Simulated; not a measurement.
# Timings for CH2BrMgSi: PBE0 and CCSD(T)

CH2BrMgSi has 6 atoms, and is taken here with a charge of +1 and with spin multiplicity 1. A run at the CCSD(T)/def2-TZVP level (160 basis functions) needed 56 s, on 2 threads of an Arm Neoverse V2. Every run below took under a minute.

Neighbour distances: Mg–Br 2.30 Å, Si–C 1.77 Å, Mg–C 2.20 Å, C–H 1.10 Å. Single points, computed with an electronic-structure code. Each one ran with 2 threads of an Arm Neoverse V2.
- PBE0 (def2-TZVPD, 190 functions; also forces): 6.6 s; energy −3102.24426 hartree, HOMO–LUMO gap 3.23 eV
- CCSD(T) (def2-TZVP, 160 functions; 16 frozen orbitals): 56 s; energy −3100.57108 hartree, correlation energy −0.76189 hartree

No cost ratio is given, since the runs differ in settings.

The CCSD(T)/def2-TZVP run was launched with `dft run input.yaml --threads 2 --pin off --max-ram 4350MiB --events-out events.jsonl --progress --plain --runs-dir runs`.

Each time is the wall time of a single run on a shared host, where other jobs can slow it. The program was a development build of December 2026, and later builds may differ in speed. Unless noted, its times include a search for a lower state from other starts. The results hold for the settings shown, and need not be converged.
